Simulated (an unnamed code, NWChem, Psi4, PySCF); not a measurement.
# Timings for C3H10Si: PBE, CCSD(T) and more

C3H10Si (SMILES C[SiH](C)C) has 14 atoms, and is taken here as neutral and with spin multiplicity 1. A run at the CCSD(T)/cc-pVDZ level (110 basis functions) took 48 s in the unnamed code, on 1 thread of an Arm Neoverse V1.

Neighbour distances: Si–C 1.87 Å, Si–H 1.49 Å, C–H 1.09 Å. Single points, run with the unnamed code. Settings: cc-pVDZ (110 functions). Each one ran with 1 thread of an Arm Neoverse V1.

| Method | Energy (hartree) | Correlation energy (hartree) | HOMO–LUMO gap (eV) | Wall time | Notes |
| --- | --- | --- | --- | --- | --- |
| BLYP | −409.74377 | – | 7.89 | 11 s |  |
| PBE | −409.51209 | – | 8.04 | 11 s |  |
| r²SCAN | −409.74672 | – | 9.04 | 21 s |  |
| HF | −408.38782 | – | 16.28 | 5.7 s |  |
| CAM-B3LYP | −409.77319 | – | 12.44 | 14 s |  |
| PBE0 | −409.57901 | – | 10.23 | 15 s |  |
| ωB97M-V | −409.73845 | – | 14.08 | 1.8 min |  |
| B2PLYP | −409.56830 | – | – | 20 s | 8 frozen orbitals |
| MP2 | −408.93417 | −0.54635 | – | 6.6 s | 8 frozen orbitals |
| RPA@PBE | −409.31306 | −0.95455 | – | 20 s | 8 frozen orbitals |
| CCSD(T) | −409.01713 | −0.62931 | – | 48 s | 8 frozen orbitals |

With matching settings and hardware, B2PLYP took about 1.8 times as long as PBE, MP2 about 0.60 times and RPA@PBE about 1.8 times. A ratio under one can come from fewer iterations or a quieter host. No ratio to PBE is drawn for CCSD(T), since the runs differ in settings. MP2 gives 87 % of the correlation energy of CCSD(T).

The geometry is the same as above. Single points, run with Psi4 1.11. Settings: cc-pVDZ (110 functions).

| Method | Energy (hartree) | Correlation energy (hartree) | HOMO–LUMO gap (eV) | Dipole (D) | Hardware | Notes |
| --- | --- | --- | --- | --- | --- | --- |
| PBE | −409.51209 | – | 8.04 | 0.65 | 1 thread, Intel Xeon Platinum 8259CL (Cascade Lake) | also forces |
| r²SCAN | −409.74669 | – | 9.04 | 0.65 | 1 thread, Intel Xeon 6975P-C (Granite Rapids) | also forces |
| HF | −408.38782 | – | 16.28 | 0.57 | 1 thread, Intel Xeon 6975P-C (Granite Rapids) |  |
| HSE06 | −409.60249 | – | 9.44 | 0.63 | 1 thread, Intel Xeon 6975P-C (Granite Rapids) |  |
| B2PLYP | −409.56825 | – | – | – | 1 thread, AMD EPYC 7R43 (Zen 3) | 8 frozen orbitals; density fitting for correlation |
| MP2 | −408.93417 | −0.54635 | – | – | 1 thread, Intel Xeon 6975P-C (Granite Rapids) | 8 frozen orbitals |
| MP3 | −408.99293 | −0.60511 | – | – | 1 thread, Intel Xeon Platinum 8559C (Emerald Rapids) | 8 frozen orbitals |
| CCSD | −409.00068 | −0.61286 | – | – | 1 thread, Intel Xeon 6975P-C (Granite Rapids) | 8 frozen orbitals |

MP2 gives 89 % of the correlation energy of CCSD.

The geometry is the same as above. Single points, run with PySCF 2.14.0. Hardware for each run: 1 thread of an Intel Xeon at 2.7 GHz.

| Method | Basis | Energy (hartree) | Correlation energy (hartree) | HOMO–LUMO gap (eV) | Dipole (D) | Notes |
| --- | --- | --- | --- | --- | --- | --- |
| PBE | cc-pVDZ (110 functions) | −409.51209 | – | 8.04 | 0.65 |  |
| r²SCAN | cc-pVDZ (110 functions) | −409.74672 | – | 9.04 | 0.65 |  |
| PBE0 | cc-pVDZ (110 functions) | −409.57901 | – | 10.22 | 0.63 |  |
| B2PLYP | cc-pVDZ (110 functions) | −409.56830 | – | – | – | 8 frozen orbitals |
| MP2 | pcseg-1 (110 functions) | −408.86868 | −0.53629 | – | – | 8 frozen orbitals; also forces |
| CCSD(T) | cc-pVDZ (110 functions) | −409.01713 | −0.62931 | – | – | 8 frozen orbitals |

The geometry is the same as above. Single points, computed with NWChem 7.3.0. Settings: cc-pVDZ (110 functions).

| Method | Energy (hartree) | Correlation energy (hartree) | HOMO–LUMO gap (eV) | Dipole (D) | Hardware | Notes |
| --- | --- | --- | --- | --- | --- | --- |
| SVWN5 | −407.50878 | – | – | 0.68 | 1 thread, Intel Xeon 6975P-C (Granite Rapids) | also forces |
| r²SCAN | −409.74671 | – | 9.04 | 0.65 | 1 thread, Intel Xeon 6975P-C (Granite Rapids) | also forces |
| HF | −408.38782 | – | 16.28 | 0.57 | 1 thread, Intel Xeon Platinum 8488C (Sapphire Rapids) | also forces |
| PBE0 | −409.57901 | – | 10.22 | 0.63 | 1 thread, Intel Xeon 6975P-C (Granite Rapids) | also forces |
| MP2 | −408.93417 | −0.54635 | – | – | 1 thread, AMD EPYC 9R45 (Zen 5) | 8 frozen orbitals; also forces |
| CCSD(T) | −409.01713 | −0.62931 | – | – | 1 thread, Intel Xeon 6975P-C (Granite Rapids) | 8 frozen orbitals |

MP2 gives 87 % of the correlation energy of CCSD(T).

The CCSD(T)/cc-pVDZ (unnamed code) run was launched with `dft run job.yaml --threads 1 --pin off --max-ram 3480MiB --events-out events.jsonl --progress --plain --runs-dir runs`.

Times are wall-clock times, each measured once on a shared host, where other jobs can slow it. The unnamed code was a development build of December 2026, and later builds may differ in speed. Unless noted, its times include a search for a lower state from other starts. Results belong to these settings; their convergence is not shown here.
